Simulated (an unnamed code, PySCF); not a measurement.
Timings for C5H5Cl: CCSD(T) and more

C5H5Cl (SMILES ClC1=CC=CC1) has 11 atoms, and is taken here as neutral and with spin multiplicity 1. A run at the CCSD(T)/def2-SVP level (113 basis functions) needed 12 s in the unnamed code, on 2 threads of an Intel Xeon at 2.7 GHz.

Neighbour distances: C–Cl 1.71 Å, C–C 1.34 to 1.49 Å, C–H 1.07 to 1.09 Å. NMR calculations, computed with PySCF 2.14.0 (with in-house routines). Settings: pcSseg-1 (134 functions); density fitting. Hardware for each run: 1 thread of an Arm Neoverse V1.

Method  Mean C shielding (ppm)  Mean H shielding (ppm)  HOMO–LUMO gap (eV)  Notes
revPBE  63.1                    26.64                   3.57
PBE0    63.9                    26.54                   5.51                also field gradients and fields on a grid

Another geometry was used too. Neighbour distances: C–Cl 1.73 Å, C–C 1.35 to 1.51 Å, C–H 1.09 to 1.11 Å. Single points, computed with the unnamed code. Each one ran with 2 threads of an Intel Xeon at 2.7 GHz.

Method   Basis                       Energy (hartree)  Correlation energy (hartree)  Wall time  Notes
MP2      def2-TZVPP (267 functions)  −652.77815        −0.98764                      10 s       10 frozen orbitals
CCSD(T)  def2-SVP (113 functions)    −652.29580        −0.87518                      12 s       10 frozen orbitals

No cost ratio is given, since the runs differ in settings.

Another geometry was used too. Neighbour distances: C–Cl 1.71 Å, C–C 1.34 to 1.50 Å, C–H 1.07 to 1.09 Å. Single point, computed with the unnamed code. Settings: def2-SVP (113 functions); no search from other starts. r²SCAN-D4 took 1.8 s on 2 threads of an Intel Xeon at 2.7 GHz. Result: energy −653.27102 hartree.

The CCSD(T)/def2-SVP run was launched with:
    dft run input.yaml --threads 2 --pin off --max-ram 4350MiB --events-out events.jsonl --progress --plain --runs-dir runs

Each time is the wall time of a single run on a shared host, where other jobs can slow it. The times of the unnamed code are those of a development build of December 2026. Unless noted, its times include a search for a lower state from other starts. The results hold for the settings shown, and need not be converged.
